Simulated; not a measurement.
# What PBE and PBE0 cost for C5H13Al

C5H13Al has 19 atoms, and is taken here as neutral and with spin multiplicity 3, which need not be its ground state. A run at the PBE0-D4/def2-TZVP level (270 basis functions) finished in 11 s, on one NVIDIA H100 GPU and 2 threads of an AMD EPYC 7R13 (Zen 3).

Neighbour distances: Al–C 1.96 to 1.97 Å, C–C 1.54 Å, C–H 1.10 to 1.11 Å. Single points, run with an electronic-structure code. Settings: def2-TZVP (270 functions); unrestricted; no search from other starts. Hardware for each run: one NVIDIA H100 GPU and 2 threads of an AMD EPYC 7R13 (Zen 3).

| Method | Energy (hartree) | Wall time | Notes |
| --- | --- | --- | --- |
| PBE-D4 | −440.29861 | 7.0 s | started from an earlier run |
| r²SCAN-D4 | −440.55830 | 13 s | started from an earlier run |
| PBE0-D4 | −440.34813 | 11 s |  |

No ratio to PBE-D4 is drawn for r²SCAN-D4 or PBE0-D4, because of different settings or a start from an earlier run.

The PBE0-D4 run was launched with `dft run in.yaml --threads 2 --pin off --events-out ev --progress --plain --max-ram 32768MiB --backend cuda --devices 0, --max-vram 18GiB`.

Times are wall-clock times, each measured once on a shared host, where other jobs can slow it. Other jobs may have used the GPU too. The program was a development build of December 2026, and later builds may differ in speed. Results belong to these settings; their convergence is not shown here.
